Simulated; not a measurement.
# C12H12CrO3 at 5 levels of theory: results, times and hardware

C12H12CrO3 has 28 atoms, and is taken here as neutral and with spin multiplicity 1. A run at the MP2/def2-TZVP level (582 basis functions) took 9.5 s, on one NVIDIA H100 GPU and 2 threads of an AMD EPYC 7R13 (Zen 3), building on an earlier run. Every run below took under a minute.

Neighbour distances: Cr–C 1.82 to 2.22 Å, C–O 1.16 Å, C–C 1.41 to 1.54 Å, C–H 1.09 to 1.11 Å. Single points, computed with an electronic-structure code. Settings: def2-TZVP (582 functions); no search from other starts; started from an earlier run. Each one ran with one NVIDIA H100 GPU and 2 threads of an AMD EPYC 7R13 (Zen 3).
- PBE-D4 (density fitting; also forces): 6.0 s; energy −1734.03019 hartree, HOMO–LUMO gap 3.20 eV, dipole 5.53 D
- B97M-V (density fitting): 11 s; energy −1734.72956 hartree, HOMO–LUMO gap 3.45 eV
- r²SCAN-D4 (density fitting): 6.0 s; energy −1734.64760 hartree, HOMO–LUMO gap 3.48 eV
- PBE0-D4 (density fitting): 5.5 s; energy −1734.01241 hartree, HOMO–LUMO gap 5.09 eV
- MP2 (20 frozen orbitals): 9.5 s; energy −1732.78000 hartree, correlation energy −3.35336 hartree

No ratio to PBE-D4 is drawn for the higher levels, since the runs differ in settings.

The MP2 run was launched with `dft run in.yaml --threads 2 --pin off --events-out ev --progress --plain --max-ram 22528MiB --backend cuda --devices 0, --max-vram 18GiB`.

Each time is the wall time of a single run on a shared host, where other jobs can slow it. Other jobs may have used the GPU too. The times of the program are those of a development build of December 2026. Results belong to these settings; their convergence is not shown here.
